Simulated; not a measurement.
Timings for BSiH3F2: PBE, CCSD(T) and more

BSiH3F2 has 7 atoms, and is taken here as neutral and with spin multiplicity 1. A run at the CCSD(T)/def2-TZVPP level (177 basis functions) needed 34 s, on 2 threads of an Arm Neoverse V2.

Neighbour distances include: B–Si 2.02 Å, B–F 1.37 Å, Si–H 1.53 Å, F–H 0.95 Å. No bond of normal length joins BSiH2F and HF, which come within 1.64 Å. Single points, computed with an electronic-structure code. Settings: def2-TZVPP (177 functions). Each run used 2 threads of an Arm Neoverse V2.

Method     Energy (hartree)  Correlation energy (hartree)  HOMO–LUMO gap (eV)  Wall time  Notes
PBE-D4     −515.53686        –                             –                   1.4 s
r²SCAN-D4  −515.78514        –                             –                   3.0 s
B3LYP-D4   −515.95201        –                             –                   1.9 s
PBE0-D4    −515.56607        –                             4.70                1.9 s
ωB97M-V    −515.83009        –                             –                   6.0 s
CCSD(T)    −515.10087        −0.78240                      –                   34 s       8 frozen orbitals

With matching settings and hardware, r²SCAN-D4 took about 2.1 times as long as PBE-D4, ωB97M-V about 4.1 times and CCSD(T) about 23 times.

The CCSD(T) run was launched with:
    dft run in.yaml --threads 2 --pin off --events-out ev --progress --plain --max-ram 4352MiB

Times are wall-clock times, each measured once on a shared host, where other jobs can slow it. The program was a development build of December 2026, and later builds may differ in speed. Unless noted, its times include a search for a lower state from other starts. The results hold for the settings shown, and need not be converged.
